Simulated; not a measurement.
# Cd32Te33 at 2 levels of theory: results, times and hardware

The system is a supercell of composition Cd32Te33. A run at the HSE06 level (65 atoms, 1×1×1 shifted k mesh) took 81 s, on one NVIDIA H100 GPU and 11 threads of an AMD EPYC 7R13 (Zen 3). Every run below took under five minutes.

Cell: 65 atoms, edges of 12.979 Å, angles of 90°, 33.63 Å³ per atom. Single point with forces, populations and analysis of states, computed with an electronic-structure code. Settings: plane waves to 420 eV with PAW; a 1×1×1 shifted k mesh; no spin polarisation; symmetry off. HSE06 took 81 s on one NVIDIA H100 GPU and 11 threads of an AMD EPYC 7R13 (Zen 3). Result: gap 2.13 eV, largest force 0.274 eV/Å.

Starting cell: 65 atoms, edges of 12.979 Å, angles of 90°, 33.63 Å³ per atom. Its atoms' positions may differ from those above. Relaxation of the atoms, computed with an electronic-structure code. Further output: populations. Settings: plane waves to 420 eV with PAW; a 1×1×1 shifted k mesh; no spin polarisation; symmetry off. PBEsol took 64 s on one NVIDIA GB300 GPU and 8 threads of an Arm Neoverse V2. Result: gap 1.35 eV.

The HSE06 run was launched with `dft run in.yaml --threads 11 --pin off --max-ram 161500MiB --runs-dir r --events-out ev --progress --plain --backend cuda --devices 0, --max-vram 75GiB`.

Each time is the wall time of a single run on a host shared with other jobs, which makes it rough. Other jobs may have used the GPU too. The program was a development build of December 2026, and later builds may differ in speed. Gaps lie between the cell's highest filled and lowest empty level on the k mesh. Results belong to these settings; their convergence is not shown here.
